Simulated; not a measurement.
# How long does CCSD(T) take for CHSi2?

CHSi2 (SMILES [Si]#C[SiH]) has 4 atoms, and is taken here as neutral and with spin multiplicity 2. A run at the CCSD(T)/def2-TZVP level (111 basis functions) needed 9.0 s, on 2 threads of an Intel Xeon 6975P-C (Granite Rapids). Every run below took under ten seconds.

Neighbour distances: Si–C 1.69 to 1.70 Å, Si–H 1.51 Å. Single points, computed with an electronic-structure code. Settings: unrestricted. Each run used 2 threads of an Intel Xeon 6975P-C (Granite Rapids).
- PBE0 (def2-TZVPD, 132 functions; also forces): 2.5 s; energy −617.26965 hartree, dipole 0.79 D
- CCSD(T) (def2-TZVP, 111 functions; 11 frozen orbitals): 9.0 s; energy −616.57496 hartree, correlation energy −0.38408 hartree

No cost ratio is given, since the runs differ in settings. ⟨S²⟩ of the unrestricted determinant reaches 1.12, against 0.75 for a pure spin state. The T1 diagnostic reaches 0.067, so coupled cluster is less dependable here than usual.

Another geometry was used too. Neighbour distances: Si–C 1.74 to 1.75 Å, Si–H 1.48 Å. Single point, computed with an electronic-structure code. Settings: def2-SVP (55 functions); unrestricted; no search from other starts. r²SCAN-D4 took 0.80 s on 2 threads of an Intel Xeon 6975P-C (Granite Rapids). Result: energy −617.24364 hartree.

The CCSD(T)/def2-TZVP run was launched with `dft run input.yaml --threads 2 --pin off --max-ram 4350MiB --events-out events.jsonl --progress --plain --runs-dir runs`.

Times are wall-clock times, each measured once on a host shared with other jobs, which makes it rough. The times of the program are those of a development build of December 2026. Unless noted, its times include a search for a lower state from other starts. Results belong to these settings; their convergence is not shown here.
